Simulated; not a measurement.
How long does r²SCAN take for Nb5Sb4?

The system is a crystal of composition Nb5Sb4. A run at the r²SCAN level (9 atoms, 10×10×10 k mesh) finished in 3.4 min, on 2 threads of an Intel Xeon Platinum 8259CL (Cascade Lake).

Cell: 9 atoms, space group I4/m, edges of 3.557, 7.507 and 7.507 Å, angles of 86.8°, 76.3° and 76.3°, 21.02 Å³ per atom. Single points with forces, stress, Bader charges and fields on a grid, run with an electronic-structure code. Settings: plane waves to 500 eV with PAW; a 10×10×10 k mesh; no spin polarisation. Each run used 2 threads of an Intel Xeon Platinum 8259CL (Cascade Lake).

Method  Gap (eV)  Pressure (GPa)  Largest force (eV/Å)  Wall time
PBE     none      9.1             1.554                 2.3 min
r²SCAN  none      8.1             1.417                 3.4 min

No cost ratio is given, since the runs differ in settings. The forces show that the atoms are well away from equilibrium.

The r²SCAN run was launched with:
    dft run input.yaml --threads 2 --pin off --max-ram 4096MiB --backend cpu --events-out ev --progress --plain --runs-dir out

Each time is the wall time of a single run on a shared host, where other jobs can slow it. The times of the program are those of a development build of December 2026. Results belong to these settings; their convergence is not shown here.
